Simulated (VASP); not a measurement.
# The cost of calculations on Mo3Ru12Se3S3

The system is an interface cell of composition Mo3Ru12Se3S3. A run at the r²SCAN level (21 atoms, 9×9×1 k mesh) took 2.8 h in VASP, with 1 MPI rank on an AMD EPYC (Zen 5).

Cell: 21 atoms, edges of 5.517, 5.517 and 24.337 Å, angles of 90°, 90° and 120°. Single point with forces, stress and fields on a grid, run with VASP 6.6.1. Settings: plane waves to 400 eV with PAW (Mo_sv, Ru_pv, S, Se); a 9×9×1 k mesh; no spin polarisation. PBEsol-D4 took 99 min with 1 MPI rank on an Intel Xeon. Result: no gap, largest force 0.073 eV/Å.

Another structure of this composition: 21 atoms, edges of 5.629, 5.629 and 24.370 Å, angles of 90°, 90° and 120°. Single point with forces, stress and fields on a grid, run with VASP 6.6.1. Settings: plane waves to 440 eV with PAW (Mo_sv, Ru_pv, S, Se); a 9×9×1 k mesh; no spin polarisation. r²SCAN took 2.8 h with 1 MPI rank on an AMD EPYC (Zen 5). Result: no gap, largest force 0.189 eV/Å.

The time of r²SCAN includes a first step with PBE, which took 54 min.

Each step of the r²SCAN run was launched with `mpirun -np 1 vasp_std > vasp.out`.

Each time is the wall time of a single run on a shared host, where other jobs can slow it. Results belong to these settings; their convergence is not shown here.
